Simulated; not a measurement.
# How long does CCSD(T) take for C2H6O2Si?

C2H6O2Si has 11 atoms, and is taken here with a charge of +1 and with spin multiplicity 2. A run at the CCSD(T)/def2-SVP level (104 basis functions) took 3.9 min, on 1 thread of an Arm Neoverse V2.

Neighbour distances include: Si–O 1.64 Å, Si–C 1.86 to 1.93 Å, C–O 1.21 Å, Si–H 1.49 Å. Single points, run with an electronic-structure code. Settings: def2-SVP (104 functions); unrestricted. Hardware for each run: 1 thread of an Arm Neoverse V2.

| Method | Energy (hartree) | Correlation energy (hartree) | Wall time | Notes |
| --- | --- | --- | --- | --- |
| PBE | −518.77253 | – | 41 s |  |
| revPBE | −519.05972 | – | 51 s |  |
| r²SCAN | −519.03301 | – | 51 s |  |
| HF | −517.33205 | – | 7.8 s |  |
| B3LYP | −519.19940 | – | 27 s |  |
| CAM-B3LYP | −519.08162 | – | 28 s |  |
| PBE0 | −518.79980 | – | 27 s |  |
| MP2 | −518.02450 | −0.69246 | 12 s | 9 frozen orbitals |
| CCSD(T) | −518.10961 | −0.77757 | 3.9 min | 9 frozen orbitals |

No ratio to PBE is drawn for the higher levels, because of different settings or searches for a lower state. MP2 gives 89 % of the correlation energy of CCSD(T).

The CCSD(T) run was launched with `dft run run.yaml --threads 1 --pin off --max-ram 2610MiB --events-out events.jsonl --progress --plain --runs-dir runs`.

Times are wall-clock times, each measured once on a shared host, where other jobs can slow it. The program was a development build of December 2026, and later builds may differ in speed. Unless noted, its times include a search for a lower state from other starts. The results hold for the settings shown, and need not be converged.
